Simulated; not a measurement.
What PBE and r²SCAN cost for Be3Ti

The system is a crystal of composition Be3Ti. A relaxation of cell and atoms at the r²SCAN level (12 atoms, 12×12×12 k mesh) needed 8.6 min, on 1 thread of an Arm Neoverse V2.

Starting cell: 12 atoms, space group R-3m, edges of 7.519 Å, angles of 34.7°, 10.26 Å³ per atom. Relaxations of cell and atoms, run with an electronic-structure code. Settings: a 12×12×12 k mesh.

Method      Basis        Relaxed volume (Å³/atom)  Gap (eV)  Net moment (μB)  Wall time  Hardware                                                 Notes
PBE-D3(BJ)  PAW, 420 eV  9.68                      none      2.18             11 min     4 threads, Intel Xeon at 2.5 GHz (Skylake/Cascade Lake)  spin-polarised; also populations
r²SCAN      PAW, 500 eV  10.19                     none      –                8.6 min    1 thread, Arm Neoverse V2                                no spin polarisation; also fields on a grid

No ratio is drawn from the two times, since the runs differ in hardware and settings.

The r²SCAN run was launched with:
    dft run input.yaml --threads 1 --pin off --max-ram 3072MiB --backend cpu --events-out ev --progress --plain --runs-dir out

Each time is the wall time of a single run on a shared host, where other jobs can slow it. The times of the program are those of a development build of December 2026. With spin, its times can include a search for a lower state. The results hold for the settings shown, and need not be converged.
